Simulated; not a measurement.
# AuPClF3: results and run times by method

AuPClF3 has 6 atoms, and is taken here with a charge of +1 and with spin multiplicity 2. A run at the PBE0/def2-TZVPD level (252 basis functions) finished in 3.9 min, on 2 threads of an Arm Neoverse V1. Every run below took under five minutes.

Neighbour distances: Au–Cl 2.26 Å, Au–P 2.19 Å, P–F 1.57 Å. Single point, run with an electronic-structure code. Settings: def2-TZVPD (252 functions); unrestricted; core potential. PBE0 took 3.9 min on 2 threads of an Arm Neoverse V1. Result: energy −1236.23420 hartree.

Another geometry was used too. Neighbour distances: Au–Cl 2.24 Å, Au–P 2.17 Å, P–F 1.54 Å. Single point, computed with an electronic-structure code. Settings: def2-TZVP (207 functions); restricted open-shell; core potential. ωB97 took 2.5 min on 4 threads of an Arm Neoverse V2. Result: energy −1236.75908 hartree.

The PBE0/def2-TZVPD run was launched with `dft run input.yaml --threads 2 --pin off --max-ram 5220MiB --events-out events.jsonl --progress --plain --runs-dir runs`.

Times are wall-clock times, each measured once on a shared host, where other jobs can slow it. The program was a development build of December 2026, and later builds may differ in speed. Unless noted, its times include a search for a lower state from other starts. The results hold for the settings shown, and need not be converged.
